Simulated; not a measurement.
# What PBE and HSE06 cost for VSi17N24

The system is a supercell of composition VSi17N24 with a charge of +1 per cell. A run at the HSE06 level (42 atoms, 1×1×1 shifted k mesh) finished in 51 s, on 7 threads of an Arm Neoverse V2. Every run below took under ten minutes.

Starting cell: 42 atoms, edges of 7.604, 7.604 and 8.719 Å, angles of 90°, 90° and 120°, 10.40 Å³ per atom. Relaxation of the atoms, computed with an electronic-structure code. Further output: populations and field gradients. Settings: plane waves to 420 eV with PAW; a 3×3×2 k mesh; no spin polarisation. PBE took 6.3 min on 1 thread of an Arm Neoverse V2. Result: gap 1.18 eV.

Another structure of this composition: 42 atoms, edges of 7.625, 7.625 and 8.731 Å, angles of 90°, 90° and 120°, 10.47 Å³ per atom. Single point with forces, populations and analysis of states, run with an electronic-structure code. Settings: plane waves to 420 eV with PAW; a 1×1×1 shifted k mesh; no spin polarisation; symmetry off. HSE06 took 51 s on 7 threads of an Arm Neoverse V2. Result: gap 3.06 eV, largest force 0.353 eV/Å.

The HSE06 run was launched with `dft run in.yaml --threads 7 --pin off --max-ram 13300MiB --runs-dir r --events-out ev --progress --plain`.

Times are wall-clock times, each measured once on a shared host, where other jobs can slow it. The times of the program are those of a development build of December 2026. Gaps lie between the cell's highest filled and lowest empty level on the k mesh. The 1×1×1 mesh is coarse, and a denser one would cost more. The results hold for the settings shown, and need not be converged.
